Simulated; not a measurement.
# C2H5FOSi: results and run times by method

C2H5FOSi (SMILES C=C[SiH](O)F) has 10 atoms, and is taken here as neutral and with spin multiplicity 1. A run at the CCSD(T)/def2-TZVPP level (236 basis functions) finished in 74 s, on 4 threads of an Intel Xeon at 2.8 GHz. Every run below took under five minutes.

Neighbour distances include: Si–F 1.60 Å, Si–O 1.63 Å, Si–C 1.85 Å, C–C 1.33 Å. Single points, computed with an electronic-structure code. Each run used 4 threads of an Intel Xeon at 2.8 GHz.

| Method | Basis | Energy (hartree) | Correlation energy (hartree) | HOMO–LUMO gap (eV) | Dipole (D) | Wall time | Notes |
| --- | --- | --- | --- | --- | --- | --- | --- |
| BLYP-D4 | def2-TZVPP (236 functions) | −543.95685 | – | 5.38 | – | 1.9 s |  |
| revPBE-D4 | def2-TZVPP (236 functions) | −543.87260 | – | 5.43 | – | 2.0 s |  |
| B97M-V | def2-TZVPP (236 functions) | −543.87079 | – | 5.86 | – | 6.0 s |  |
| r²SCAN-D4 | def2-TZVPP (236 functions) | −543.85118 | – | 5.84 | 2.18 | 3.7 s | also forces |
| HSE06-D4 | def2-TZVPP (236 functions) | −543.59033 | – | 6.76 | – | 3.1 s |  |
| PBE0-D4 | def2-TZVPP (236 functions) | −543.60939 | – | 7.55 | – | 2.9 s |  |
| ωB97X-V | def2-TZVPP (236 functions) | −543.87237 | – | 12.16 | – | 6.5 s |  |
| PBE-QIDH | def2-TZVPP (236 functions) | −543.48946 | – | – | – | 5.5 s | 9 frozen orbitals |
| MP2 | def2-QZVPP (448 functions) | −543.14039 | −1.00349 | – | – | 19 s | 9 frozen orbitals |
| RPA@PBE | def2-TZVPP (236 functions) | −543.53624 | −1.47974 | – | – | 4.2 s | 9 frozen orbitals |
| CCSD(T) | def2-TZVPP (236 functions) | −543.10996 | −0.99458 | – | – | 74 s | 9 frozen orbitals |

With matching settings and hardware, PBE-QIDH/def2-TZVPP took about 2.9 times as long as BLYP-D4/def2-TZVPP, RPA@PBE/def2-TZVPP about 2.2 times and CCSD(T)/def2-TZVPP about 38 times. No ratio to BLYP-D4/def2-TZVPP is drawn for r²SCAN-D4/def2-TZVPP or MP2/def2-QZVPP, since the runs differ in settings.

The CCSD(T)/def2-TZVPP run was launched with `dft run in.yaml --threads 4 --pin off --events-out ev --progress --plain --max-ram 10444MiB`.

Each time is the wall time of a single run on a host shared with other jobs, which makes it rough. The program was a development build of December 2026, and later builds may differ in speed. Unless noted, its times include a search for a lower state from other starts. Results belong to these settings; their convergence is not shown here.
